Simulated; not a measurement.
# What LDA and CCSD(T) cost for CH2F2S2Si

CH2F2S2Si (SMILES FC1(F)S[SiH2]S1) has 8 atoms, and is taken here as neutral and with spin multiplicity 1. A run at the CCSD(T)/def2-TZVPP level (247 basis functions) needed 43 s, on 4 threads of an Intel Xeon Platinum 8259CL (Cascade Lake). Every run below took under a minute.

Neighbour distances: Si–S 2.13 Å, C–S 1.83 Å, C–F 1.34 Å, Si–H 1.48 Å. Single points, computed with an electronic-structure code. Each run used 4 threads of an Intel Xeon Platinum 8259CL (Cascade Lake).

| Method | Basis | Energy (hartree) | Correlation energy (hartree) | HOMO–LUMO gap (eV) | Dipole (D) | Wall time | Notes |
| --- | --- | --- | --- | --- | --- | --- | --- |
| LDA | def2-TZVPP (247 functions) | −1319.55300 | – | 4.00 | – | 2.0 s |  |
| BLYP-D4 | def2-TZVPP (247 functions) | −1325.02878 | – | 4.05 | – | 2.6 s |  |
| B97M-V | def2-TZVPP (247 functions) | −1324.69888 | – | 4.69 | – | 8.5 s |  |
| r²SCAN-D4 | def2-TZVPP (247 functions) | −1324.86916 | – | 4.55 | 2.26 | 5.5 s | also forces |
| HSE06-D4 | def2-TZVPP (247 functions) | −1324.39362 | – | 5.51 | – | 6.5 s |  |
| PBE0-D4 | def2-TZVPP (247 functions) | −1324.42486 | – | 6.29 | – | 4.0 s |  |
| r²SCAN0-D4 | def2-TZVPP (247 functions) | −1324.82266 | – | 6.57 | – | 7.5 s |  |
| PBE-QIDH | def2-TZVPP (247 functions) | −1324.12764 | – | – | – | 7.0 s | 18 frozen orbitals |
| MP2 | def2-QZVPP (441 functions) | −1323.32361 | −1.21323 | – | – | 22 s | 18 frozen orbitals |
| RPA@PBE | def2-TZVPP (247 functions) | −1323.74958 | −1.76743 | – | – | 5.5 s | 18 frozen orbitals |
| CCSD(T) | def2-TZVPP (247 functions) | −1323.26993 | −1.20081 | – | – | 43 s | 18 frozen orbitals |

With matching settings and hardware, PBE-QIDH/def2-TZVPP took about 3.6 times as long as LDA/def2-TZVPP, RPA@PBE/def2-TZVPP about 2.8 times and CCSD(T)/def2-TZVPP about 22 times. No ratio to LDA/def2-TZVPP is drawn for r²SCAN-D4/def2-TZVPP or MP2/def2-QZVPP, since the runs differ in settings.

The CCSD(T)/def2-TZVPP run was launched with `dft run in.yaml --threads 4 --pin off --events-out ev --progress --plain --max-ram 10444MiB`.

Times are wall-clock times, each measured once on a shared host, where other jobs can slow it. The times of the program are those of a development build of December 2026. Unless noted, its times include a search for a lower state from other starts. The results hold for the settings shown, and need not be converged.
